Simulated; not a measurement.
# How long does r²SCAN take for C2H7GaOS?

C2H7GaOS has 12 atoms, and is taken here as neutral and with spin multiplicity 1. A run at the r²SCAN-D4/def2-SVP level (127 basis functions) took 1.4 s, on 2 threads of an Intel Xeon 6975P-C (Granite Rapids). Every run below took under ten seconds.

Neighbour distances include: Ga–S 2.25 Å, Ga–O 2.26 Å, Ga–C 2.04 Å, C–O 1.47 Å. Single points, computed with an electronic-structure code. Each run used 2 threads of an Intel Xeon 6975P-C (Granite Rapids).

| Method | Basis | Energy (hartree) | HOMO–LUMO gap (eV) | Wall time | Notes |
| --- | --- | --- | --- | --- | --- |
| r²SCAN-D4 | def2-SVP (127 functions) | −2478.10088 | 5.32 | 1.4 s | no search from other starts |
| HF | STO-3G (49 functions) | −2446.78686 | – | 0.24 s |  |

No cost ratio is given, since the runs differ in settings.

The r²SCAN-D4/def2-SVP run was launched with `dft run input.yaml --threads 2 --pin off --max-ram 5220MiB --events-out events.jsonl --progress --plain --runs-dir runs`.

Times are wall-clock times, each measured once on a host shared with other jobs, which makes it rough. The program was a development build of December 2026, and later builds may differ in speed. Unless noted, its times include a search for a lower state from other starts. The results hold for the settings shown, and need not be converged.
